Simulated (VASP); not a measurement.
# What PBE and r²SCAN cost for Ge2Sb

The system is a crystal of composition Ge2Sb. A run at the r²SCAN level (6 atoms, 8×6×10 k mesh) needed 29 min in VASP, with 1 MPI rank on an Intel Xeon.

Cell: 6 atoms, space group Pnnm, edges of 5.627, 6.991 and 3.994 Å, angles of 90°, 26.19 Å³ per atom. Single points with forces, stress and fields on a grid, computed with VASP 6.6.1. Settings: an 8×6×10 k mesh; no spin polarisation.

| Method | Basis | Gap (eV) | Pressure (GPa) | Largest force (eV/Å) | Wall time | Hardware |
| --- | --- | --- | --- | --- | --- | --- |
| PBE | PAW (Ge_d, Sb), 520 eV | none | 0.0 | 0.002 | 15 min | 1 MPI rank, Intel Xeon Platinum 8259CL (Cascade Lake) |
| r²SCAN | PAW (Ge_d, Sb), 550 eV | none | −1.8 | 0.137 | 29 min | 1 MPI rank, Intel Xeon |

No ratio is drawn from the two times, since the runs differ in hardware and settings. The time of r²SCAN includes a first step with PBE, which took 8.6 min.

Each step of the r²SCAN run was launched with `mpirun -np 1 vasp_std > vasp.out`.

Times are wall-clock times, each measured once on a shared host, where other jobs can slow it. The results hold for the settings shown, and need not be converged.
